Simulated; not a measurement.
# How long does MP2 take for CH4FGaTe?

CH4FGaTe (SMILES [CH3][Ga]([F])[TeH]) has 8 atoms, and is taken here as neutral and with spin multiplicity 3, which need not be its ground state. A run at the MP2/def2-mTZVP level (122 basis functions) took 8.0 s, on 4 threads of an Intel Xeon Platinum 8259CL (Cascade Lake).

Neighbour distances include: Ga–Te 2.44 Å, Ga–F 1.54 Å, Ga–C 2.14 Å, Te–H 1.87 Å. The geometry need not be a minimum. Single point with forces, run with an electronic-structure code. Settings: def2-TZVPP (216 functions); restricted open-shell; no search from other starts; core potential. LC-ωPBE took 4.3 s on 4 threads of an Intel Xeon Platinum 8259CL (Cascade Lake). Result: energy −2332.85153 hartree, dipole 1.90 D.

Another geometry was used too. Neighbour distances include: Ga–Te 2.64 Å, Ga–F 1.80 Å, Ga–C 1.89 Å, Te–H 1.49 Å. The geometry need not be a minimum. Single point, computed with an electronic-structure code. Settings: def2-mTZVP (122 functions); unrestricted; core potential. MP2 (25 frozen orbitals) took 8.0 s on 4 threads of an Intel Xeon Platinum 8259CL (Cascade Lake). Result: energy −2330.24357 hartree, correlation energy −0.47817 hartree.

The MP2/def2-mTZVP run was launched with `dft run in.yaml --threads 4 --pin off --events-out ev --progress --plain --max-ram 10444MiB`.

Times are wall-clock times, each measured once on a host shared with other jobs, which makes it rough. The times of the program are those of a development build of December 2026. Unless noted, its times include a search for a lower state from other starts. The results hold for the settings shown, and need not be converged.
